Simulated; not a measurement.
# How long does CCSDT(Q) take for GaNHCl?

GaNHCl has 4 atoms, and is taken here with a charge of +1 and with spin multiplicity 2. A run at the CCSDT(Q)/cc-pVDZ level (64 basis functions) finished in 2.2 min, on 1 thread of an Arm Neoverse V2. Every run below took under five minutes.

Neighbour distances: Ga–Cl 2.17 Å, Ga–N 1.94 Å, N–H 1.03 Å. Single points, computed with an electronic-structure code. Settings: cc-pVDZ (64 functions). Each run used 1 thread of an Arm Neoverse V2.

| Method | Energy (hartree) | Correlation energy (hartree) | Wall time | Notes |
| --- | --- | --- | --- | --- |
| PBE | −2439.49094 | – | 8.5 s | unrestricted |
| r²SCAN | −2439.95860 | – | 7.0 s | unrestricted; also forces |
| HF | −2437.46423 | – | 3.7 s | unrestricted |
| B3LYP | −2440.09317 | – | 4.1 s | unrestricted |
| ωB97M-V | −2439.88134 | – | 20 s | unrestricted; also forces |
| ωB97X-V | −2439.75392 | – | 15 s | unrestricted |
| PBE-QIDH | −2439.03336 | – | 8.0 s | 20 frozen orbitals; unrestricted |
| RPA@PBE | −2437.94655 | −0.54966 | 11 s | 20 frozen orbitals; unrestricted |
| CCSD(T) | −2437.80739 | −0.36947 | 27 s | 20 frozen orbitals; restricted open-shell; also forces |
| CCSDT(Q) | −2437.81068 | −0.34643 | 2.2 min | 20 frozen orbitals; unrestricted |

No ratio to PBE is drawn for the higher levels, because of different settings or searches for a lower state. ⟨S²⟩ of the unrestricted determinant reaches 1.44, against 0.75 for a pure spin state. The T1 diagnostic reaches 0.085, so coupled cluster is less dependable here than usual.

The CCSDT(Q) run was launched with `dft run in.yaml --threads 1 --pin off --events-out ev --progress --plain --max-ram 2393MiB`.

Each time is the wall time of a single run on a shared host, where other jobs can slow it. The times of the program are those of a development build of December 2026. Unless noted, its times include a search for a lower state from other starts. The results hold for the settings shown, and need not be converged.
